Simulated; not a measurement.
# How long does r²SCAN take for C5H5BBrN?

C5H5BBrN (SMILES Bc1ccncc1Br) has 13 atoms, and is taken here as neutral and with spin multiplicity 1. A run at the r²SCAN-D4/def2-SVP level (155 basis functions) finished in 7.2 s, on 2 threads of an Intel Xeon at 2.5 GHz (Skylake/Cascade Lake).

Neighbour distances include: C–Br 1.90 Å, C–N 1.32 Å, C–C 1.38 to 1.40 Å, B–C 1.55 Å. Single points, run with an electronic-structure code. Each one ran with 2 threads of an Intel Xeon at 2.5 GHz (Skylake/Cascade Lake).

| Method | Basis | Energy (hartree) | HOMO–LUMO gap (eV) | Wall time | Notes |
| --- | --- | --- | --- | --- | --- |
| r²SCAN-D4 | def2-SVP (155 functions) | −2846.58531 | 3.07 | 7.2 s | no search from other starts |
| HF | STO-3G (58 functions) | −2812.67809 | – | 1.4 s |  |

No ratio is drawn from the two times, since the runs differ in settings.

The r²SCAN-D4/def2-SVP run was launched with `dft run input.yaml --threads 2 --pin off --max-ram 5220MiB --events-out events.jsonl --progress --plain --runs-dir runs`.

Each time is the wall time of a single run on a host shared with other jobs, which makes it rough. The program was a development build of December 2026, and later builds may differ in speed. Unless noted, its times include a search for a lower state from other starts. Results belong to these settings; their convergence is not shown here.
